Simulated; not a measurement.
# Timings for C7H7N2: HF and r²SCAN

C7H7N2 (SMILES C[n+]1cccc(C#N)c1) has 16 atoms, and is taken here with a charge of +1 and with spin multiplicity 1. A run at the r²SCAN-D4/def2-SVP level (161 basis functions) took 2.4 s, on 4 threads of an Arm Neoverse V1. Every run below took under ten seconds.

Neighbour distances: C–N 1.14 to 1.45 Å, C–C 1.38 to 1.42 Å, C–H 1.08 to 1.09 Å. Single points, computed with an electronic-structure code. Each one ran with 4 threads of an Arm Neoverse V1.

| Method | Basis | Energy (hartree) | Wall time | Notes |
| --- | --- | --- | --- | --- |
| r²SCAN-D4 | def2-SVP (161 functions) | −379.68581 | 2.4 s | no search from other starts |
| HF | STO-3G (52 functions) | −373.19213 | 0.24 s |  |

No ratio is drawn from the two times, since the runs differ in settings.

The r²SCAN-D4/def2-SVP run was launched with `dft run input.yaml --threads 4 --pin off --max-ram 7830MiB --events-out events.jsonl --progress --plain --runs-dir runs`.

Each time is the wall time of a single run on a shared host, where other jobs can slow it. The program was a development build of December 2026, and later builds may differ in speed. Unless noted, its times include a search for a lower state from other starts. The results hold for the settings shown, and need not be converged.
